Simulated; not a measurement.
The cost of calculations on C12H9N5S3

C12H9N5S3 (SMILES CN(C)c1ncc(-c2ncc(-c3ncc(C#N)s3)s2)s1) has 29 atoms, and is taken here as neutral and with spin multiplicity 1. A run at the PBE0-D4/def2-TZVP level (692 basis functions) needed 12 s, on one NVIDIA H100 GPU and 2 threads of an AMD EPYC 7R13 (Zen 3), building on an earlier run. Every run below took under a minute.

Neighbour distances: C–S 1.75 to 1.78 Å, C–N 1.18 to 1.45 Å, C–C 1.39 to 1.44 Å, C–H 1.10 to 1.11 Å. Single points, run with an electronic-structure code. Settings: def2-TZVP (692 functions); no search from other starts; density fitting; started from an earlier run. Each run used one NVIDIA H100 GPU and 2 threads of an AMD EPYC 7R13 (Zen 3).

Method     Energy (hartree)  HOMO–LUMO gap (eV)  Dipole (D)  Wall time  Notes
PBE-D4     −1929.99170       1.81                –           7.0 s
r²SCAN-D4  −1930.85731       1.98                –           6.5 s
PBE0-D4    −1930.08505       3.21                9.19        12 s       also forces

No ratio to PBE-D4 is drawn for r²SCAN-D4 or PBE0-D4, because of different settings or a start from an earlier run.

The PBE0-D4 run was launched with:
    dft run in.yaml --threads 2 --pin off --events-out ev --progress --plain --max-ram 32768MiB --backend cuda --devices 0, --max-vram 18GiB

Each time is the wall time of a single run on a host shared with other jobs, which makes it rough. Other jobs may have used the GPU too. The program was a development build of December 2026, and later builds may differ in speed. The results hold for the settings shown, and need not be converged.
